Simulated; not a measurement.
# How long does CCSD(T) take for CH2ClFOSSi?

CH2ClFOSSi (SMILES F[Si]1(S)OC1Cl) has 8 atoms, and is taken here as neutral and with spin multiplicity 1. A run at the CCSD(T)/def2-TZVPP level (247 basis functions) took 3.6 min, on 4 threads of an Arm Neoverse V1. Every run below took under five minutes.

Neighbour distances include: Si–S 2.08 Å, Si–F 1.58 Å, C–Cl 1.76 Å, Si–O 1.64 Å. Single points, computed with an electronic-structure code. Each run used 4 threads of an Arm Neoverse V1.

| Method | Basis | Energy (hartree) | Correlation energy (hartree) | HOMO–LUMO gap (eV) | Dipole (D) | Wall time | Notes |
| --- | --- | --- | --- | --- | --- | --- | --- |
| LDA | def2-TZVPP (247 functions) | −1356.96488 | – | 4.96 | – | 1.6 s |  |
| revPBE-D4 | def2-TZVPP (247 functions) | −1362.21981 | – | 5.09 | – | 2.6 s |  |
| B97M-V | def2-TZVPP (247 functions) | −1362.13328 | – | 5.72 | – | 11 s |  |
| r²SCAN-D4 | def2-TZVPP (247 functions) | −1362.30787 | – | 5.61 | 1.07 | 6.5 s | also forces |
| BHLYP-D4 | def2-TZVPP (247 functions) | −1362.39164 | – | 9.55 | – | 4.6 s |  |
| HSE06-D4 | def2-TZVPP (247 functions) | −1361.82908 | – | 6.55 | – | 4.8 s |  |
| PBE0-D4 | def2-TZVPP (247 functions) | −1361.86004 | – | 7.33 | – | 4.5 s |  |
| PBE-QIDH | def2-TZVPP (247 functions) | −1361.57055 | – | – | – | 7.5 s | 18 frozen orbitals |
| MP2 | def2-QZVPP (441 functions) | −1360.77251 | −1.21919 | – | – | 22 s | 18 frozen orbitals |
| RPA@PBE | def2-TZVPP (247 functions) | −1361.19386 | −1.76491 | – | – | 6.5 s | 18 frozen orbitals |
| CCSD(T) | def2-TZVPP (247 functions) | −1360.71672 | −1.20672 | – | – | 3.6 min | 18 frozen orbitals |

On like hardware and at like settings, PBE-QIDH/def2-TZVPP took about 4.8 times as long as LDA/def2-TZVPP, RPA@PBE/def2-TZVPP about 4.2 times and CCSD(T)/def2-TZVPP about 140 times. No ratio to LDA/def2-TZVPP is drawn for r²SCAN-D4/def2-TZVPP or MP2/def2-QZVPP, since the runs differ in settings.

The CCSD(T)/def2-TZVPP run was launched with `dft run in.yaml --threads 4 --pin off --events-out ev --progress --plain --max-ram 10444MiB`.

Each time is the wall time of a single run on a shared host, where other jobs can slow it. The times of the program are those of a development build of December 2026. Unless noted, its times include a search for a lower state from other starts. The results hold for the settings shown, and need not be converged.
